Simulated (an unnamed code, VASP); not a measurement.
SbSe at 2 levels of theory: results, times and hardware

The system is a crystal of composition SbSe. A run at the r²SCAN level (2 atoms, 10×10×10 k mesh) took 23 s in the unnamed code, on 1 thread of an Arm Neoverse V1, building on an earlier run.

Starting cell: 2 atoms, space group Fm-3m, edges of 4.240 Å, angles of 60°, 26.96 Å³ per atom. Relaxation of cell and atoms, computed with VASP 6.6.1. Settings: plane waves to 600 eV with PAW (Sb, Se); a 12×12×12 k mesh; no spin polarisation; PBE. Result: relaxed volume 26.99 Å³/atom, no gap.

Another cell: 2 atoms, space group Fm-3m, edges of 4.265 Å, angles of 60°, 27.42 Å³ per atom. Single point with forces, stress, bands on a path, DOS, Bader charges, populations and fields on a grid, computed with the unnamed code. Settings: plane waves to 500 eV with PAW; a 10×10×10 k mesh; no spin polarisation; started from an earlier run. r²SCAN took 23 s on 1 thread of an Arm Neoverse V1. Result: no gap, pressure −1.9 GPa.

The r²SCAN run was launched with:
    dft run input.yaml --threads 1 --pin off --max-ram 2560MiB --backend cpu --events-out ev --progress --plain --runs-dir out

Each time is the wall time of a single run on a host shared with other jobs, which makes it rough. The unnamed code was a development build of December 2026, and later builds may differ in speed. The results hold for the settings shown, and need not be converged.
